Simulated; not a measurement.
# Timings for C2H7GaSi: HF and r²SCAN

C2H7GaSi has 11 atoms, and is taken here as neutral and with spin multiplicity 1. A run at the r²SCAN-D4/def2-SVP level (113 basis functions) finished in 2.9 s, on 2 threads of an Arm Neoverse V1. Every run below took under ten seconds.

Neighbour distances: Si–C 1.88 Å, C–C 1.33 Å, Si–H 1.46 to 1.48 Å, C–H 1.08 Å. No bond of normal length joins C2H6Si, Ga and H, which come within 2.00 Å. Single points, run with an electronic-structure code. Hardware for each run: 2 threads of an Arm Neoverse V1.
- r²SCAN-D4 (def2-SVP, 113 functions; no search from other starts): 2.9 s; energy −2294.20256 hartree
- HF (STO-3G, 44 functions): 1.6 s; energy −2265.17515 hartree

No ratio is drawn from the two times, since the runs differ in settings.

The r²SCAN-D4/def2-SVP run was launched with `dft run input.yaml --threads 2 --pin off --max-ram 4350MiB --events-out events.jsonl --progress --plain --runs-dir runs`.

Each time is the wall time of a single run on a host shared with other jobs, which makes it rough. The program was a development build of December 2026, and later builds may differ in speed. Unless noted, its times include a search for a lower state from other starts. The results hold for the settings shown, and need not be converged.
